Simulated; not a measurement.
# CBr at 10 levels of theory: results, times and hardware

CBr has 2 atoms, and is taken here as neutral and with spin multiplicity 2. A run at the CCSD(T)/def2-QZVPP level (146 basis functions) took 25 s, on 1 thread of an Arm Neoverse V2.

Neighbour distances: C–Br 1.82 Å. Single points, run with an electronic-structure code. Settings: def2-QZVPP (146 functions). Hardware for each run: 1 thread of an Arm Neoverse V2.

| Method | Energy (hartree) | Correlation energy (hartree) | Wall time | Notes |
| --- | --- | --- | --- | --- |
| BLYP | −2612.18369 | – | 3.5 s | unrestricted |
| PBE | −2611.72568 | – | 3.5 s | unrestricted |
| B97M-V | −2611.69249 | – | 12 s | unrestricted |
| r²SCAN | −2612.11856 | – | 9.5 s | unrestricted |
| HF | −2610.20184 | – | 13 s | unrestricted |
| B3LYP | −2612.18797 | – | 3.5 s | unrestricted |
| PBE0 | −2611.80885 | – | 3.9 s | unrestricted |
| ωB97M-V | −2611.99602 | – | 10 s | unrestricted |
| B2PLYP | −2611.71076 | – | 9.5 s | 15 frozen orbitals; unrestricted |
| CCSD(T) | −2610.53566 | −0.33945 | 25 s | 15 frozen orbitals; restricted open-shell |

No ratio to PBE is drawn for the higher levels, because of different settings or searches for a lower state.

The CCSD(T) run was launched with `dft run in.yaml --threads 1 --pin off --events-out ev --progress --plain --max-ram 2393MiB`.

Times are wall-clock times, each measured once on a host shared with other jobs, which makes it rough. The program was a development build of December 2026, and later builds may differ in speed. Unless noted, its times include a search for a lower state from other starts. The results hold for the settings shown, and need not be converged.
